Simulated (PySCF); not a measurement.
# How long does PBE0 take for C6H10BrN?

C6H10BrN (SMILES CC(Br)C(C)CC#N) has 18 atoms, and is taken here as neutral and with spin multiplicity 1. An NMR calculation at the PBE0/pcSseg-1 level (210 basis functions) needed 34 s in PySCF, on 1 thread of an Arm Neoverse V1.

Neighbour distances: C–Br 1.98 Å, C–N 1.14 Å, C–C 1.44 to 1.54 Å, C–H 1.09 to 1.10 Å. NMR calculations, run with PySCF 2.14.0 (with in-house routines). Settings: pcSseg-1 (210 functions); density fitting. Hardware for each run: 1 thread of an Arm Neoverse V1.

| Method | Mean C shielding (ppm) | Mean H shielding (ppm) | HOMO–LUMO gap (eV) | Wall time | Notes |
| --- | --- | --- | --- | --- | --- |
| PBE0 | 136.1 | 29.65 | 7.71 | 34 s |  |
| mPW1PW91 | 134.7 | 29.63 | 7.79 | 37 s | continuum solvent, cyclohexane |

No ratio is drawn from the two times, since the runs differ in settings.

Each time is the wall time of a single run on a host shared with other jobs, which makes it rough. The results hold for the settings shown, and need not be converged.
